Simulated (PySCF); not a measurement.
# How long does PBE0 take for C2H6BBrFS2?

C2H6BBrFS2 (SMILES CS[B-](F)(Br)SC) has 13 atoms, and is taken here with a charge of −1 and with spin multiplicity 1. An NMR calculation at the PBE0/pcSseg-1 level (187 basis functions) needed 24 s in PySCF, on 1 thread of an Arm Neoverse V1. Every run below took under a minute.

Neighbour distances include: B–Br 2.15 Å, C–S 1.81 Å, B–S 1.90 Å, B–F 1.39 Å. NMR calculation, computed with PySCF 2.14.0 (with in-house routines). Settings: pcSseg-1 (187 functions); density fitting. PBE0 took 24 s on 1 thread of an Arm Neoverse V1. Result: mean C shielding 169.4 ppm, mean H shielding 29.50 ppm, HOMO–LUMO gap 6.55 eV.

The geometry is the same as above. Single point, computed with PySCF 2.14.0 (with in-house routines). Settings: ma-def2-SVP (182 functions); density fitting. ωB97X-D3(BJ) took 14 s on 1 thread of an Arm Neoverse V1. Result: energy −3574.60646 hartree, HOMO–LUMO gap 9.15 eV.

Each time is the wall time of a single run on a shared host, where other jobs can slow it. Results belong to these settings; their convergence is not shown here.
